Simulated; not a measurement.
# The cost of calculations on Cr2S3

The system is a crystal of composition Cr2S3. A relaxation of cell and atoms at the r²SCAN level (10 atoms, 9×9×9 k mesh) finished in 4.6 min, on 8 threads of an Arm Neoverse V1.

Starting cell: 10 atoms, space group R-3, edges of 6.516 Å, angles of 54°, 16.83 Å³ per atom. Relaxations of cell and atoms, run with an electronic-structure code. Further output: populations. Settings: a 9×9×9 k mesh; spin-polarised.
- PBE-D3(BJ) (plane waves to 420 eV with PAW): 5.4 min on 4 threads of an Arm Neoverse V1; relaxed volume 15.95 Å³/atom, gap 0.37 eV
- r²SCAN (plane waves to 500 eV with PAW): 4.6 min on 8 threads of an Arm Neoverse V1; relaxed volume 17.22 Å³/atom, gap 0.81 eV

No cost ratio is given, since the runs differ in hardware and settings.

The r²SCAN run was launched with `dft run input.yaml --threads 8 --pin off --max-ram 20480MiB --backend cpu --events-out ev --progress --plain --runs-dir out`.

Times are wall-clock times, each measured once on a shared host, where other jobs can slow it. The program was a development build of December 2026, and later builds may differ in speed. With spin, its times can include a search for a lower state. Gaps are read on the k mesh, which can miss the band edges. Some runs may not have reached the lowest state. Results belong to these settings; their convergence is not shown here.
